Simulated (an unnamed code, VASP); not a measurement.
# TaN at 7 levels of theory: results, times and hardware

The system is a crystal of composition TaN. A run at the HSE06 level (4 atoms, 6×6×3 k mesh) needed 12 s in the unnamed code, on 2 threads of an Arm Neoverse V2.

Cell: 4 atoms, space group P6_3/mmc, edges of 2.922, 2.922 and 5.917 Å, angles of 90°, 90° and 120°, 10.94 Å³ per atom. Single points with forces, computed with the unnamed code. Settings: no spin polarisation.

| Method | Basis | k mesh | Gap (eV) | Pressure (GPa) | Wall time | Hardware | Notes |
| --- | --- | --- | --- | --- | --- | --- | --- |
| PBE | PAW, 420 eV | 10×10×5 | none | −1.0 | 3.9 s | 1 thread, Intel Xeon at 2.3 GHz | also stress and bands on a path |
| PBEsol | PAW, 420 eV | 10×10×5 | none | −10.4 | 3.9 s | 1 thread, Intel Xeon at 2.3 GHz | also stress and bands on a path |
| r²SCAN | PAW, 500 eV | 10×10×5 | none | −5.9 | 7.3 s | 1 thread, Intel Xeon at 2.3 GHz | also stress and bands on a path |
| HF | PAW, 420 eV | 5×5×3 | none | −2.4 | 9.7 s | 1 × NVIDIA H100 + 2 threads, AMD EPYC 7R13 (Zen 3) | also stress |
| HSE06 | PAW, 420 eV | 6×6×3 | none | −9.9 | 12 s | 2 threads, Arm Neoverse V2 | also stress and DOS |
| PBE0 | PAW, 600 eV | 7×7×3 | none | – | 14 s | 4 threads, Arm Neoverse V1 |  |

No ratio to PBE is drawn for r²SCAN, HSE06 or PBE0, since the runs differ in hardware or settings.

The cell is the same as above. Single points with forces and stress, run with VASP 6.6.1. Settings: plane waves to 520 eV with PAW (N, Ta_pv); a 6×6×3 k mesh; no spin polarisation. Each run used 1 MPI rank on an Intel Xeon Platinum 8259CL (Cascade Lake).

| Method | Gap (eV) | Pressure (GPa) |
| --- | --- | --- |
| RPBE | none | 3.8 |
| r²SCAN | none | −4.8 |
| PBE0 | none | −10.3 |

Starting cell: 4 atoms, space group P6_3/mmc, edges of 3.048, 3.048 and 4.918 Å, angles of 90°, 90° and 120°, 9.89 Å³ per atom. Relaxations of cell and atoms, run with the unnamed code. Settings: no spin polarisation.

| Method | Basis | k mesh | Relaxed volume (Å³/atom) | Gap (eV) | Wall time | Hardware |
| --- | --- | --- | --- | --- | --- | --- |
| PBE | PAW (an earlier set), 520 eV | 9×9×4 | 10.89 | none | 23 s | 2 threads, Arm Neoverse N1 |
| r²SCAN | PAW, 500 eV | 6×6×4 | 10.74 | none | 32 s | 1 thread, Intel Xeon Platinum 8259CL (Cascade Lake) |

No ratio is drawn from the two times, since the runs differ in hardware and settings.

The HSE06 run was launched with `dft run input.yaml --threads 2 --pin off --max-ram 5632MiB --backend cpu --events-out ev --progress --plain --runs-dir out`.

Times are wall-clock times, each measured once on a shared host, where other jobs can slow it. Other jobs may have used the GPU too. The times of the unnamed code are those of a development build of December 2026. The 5×5×3 mesh is coarse, and a denser one would cost more. Results belong to these settings; their convergence is not shown here.
